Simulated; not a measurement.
# What PBE and CCSDT(Q) cost for CGaSi

CGaSi has 3 atoms, and is taken here as neutral and with spin multiplicity 4, which need not be its ground state. A run at the CCSDT(Q)/cc-pVTZ level (107 basis functions) needed 88 s, on one NVIDIA H100 GPU and 2 threads of an AMD EPYC 7R13 (Zen 3). Every run below took under five minutes.

Neighbour distances: Ga–Si 2.52 Å, Si–C 1.75 Å. Single points, run with an electronic-structure code. Settings: cc-pVTZ (107 functions).

| Method | Energy (hartree) | Correlation energy (hartree) | Wall time | Hardware | Notes |
| --- | --- | --- | --- | --- | --- |
| PBE | −2251.78072 | – | 17 s | 1 × NVIDIA H100 + 2 threads, AMD EPYC 7R13 (Zen 3) | unrestricted |
| r²SCAN | −2252.20328 | – | 22 s | 1 × NVIDIA H100 + 2 threads, AMD EPYC 7R13 (Zen 3) | unrestricted |
| HF | −2249.91277 | – | 18 s | 1 thread, AMD EPYC 7R13 (Zen 3) | unrestricted |
| B3LYP | −2252.33050 | – | 19 s | 1 × NVIDIA H100 + 2 threads, AMD EPYC 7R13 (Zen 3) | unrestricted |
| PBE0 | −2251.83614 | – | 7.0 s | 1 × NVIDIA H100 + 2 threads, AMD EPYC 7R13 (Zen 3) | unrestricted |
| ωB97M-V | −2252.11662 | – | 21 s | 1 × NVIDIA H100 + 2 threads, AMD EPYC 7R13 (Zen 3) | unrestricted |
| B2PLYP | −2251.68794 | – | 10 s | 1 × NVIDIA H100 + 2 threads, AMD EPYC 7R13 (Zen 3) | 20 frozen orbitals; unrestricted |
| RPA@PBE | −2250.33534 | −0.50054 | 9.0 s | 1 × NVIDIA H100 + 2 threads, AMD EPYC 7R13 (Zen 3) | 20 frozen orbitals; unrestricted |
| CCSD(T) | −2250.19117 | −0.27840 | 44 s | 1 × NVIDIA H100 + 2 threads, AMD EPYC 7R13 (Zen 3) | 20 frozen orbitals; unrestricted |
| CCSDT(Q) | −2250.20372 | −0.32306 | 88 s | 1 × NVIDIA H100 + 2 threads, AMD EPYC 7R13 (Zen 3) | 20 frozen orbitals; restricted open-shell |

No ratio to PBE is drawn for the higher levels, because of different settings or searches for a lower state. ⟨S²⟩ of the unrestricted determinant reaches 4.43, against 3.75 for a pure spin state. The T1 diagnostic reaches 0.078, so coupled cluster is less dependable here than usual.

The CCSDT(Q) run was launched with `dft run in.yaml --threads 2 --pin off --events-out ev --progress --plain --max-ram 16896MiB --backend cuda --devices 0, --max-vram 18GiB`.

Each time is the wall time of a single run on a host shared with other jobs, which makes it rough. Other jobs may have used the GPU too. The program was a development build of December 2026, and later builds may differ in speed. Unless noted, its times include a search for a lower state from other starts. Results belong to these settings; their convergence is not shown here.
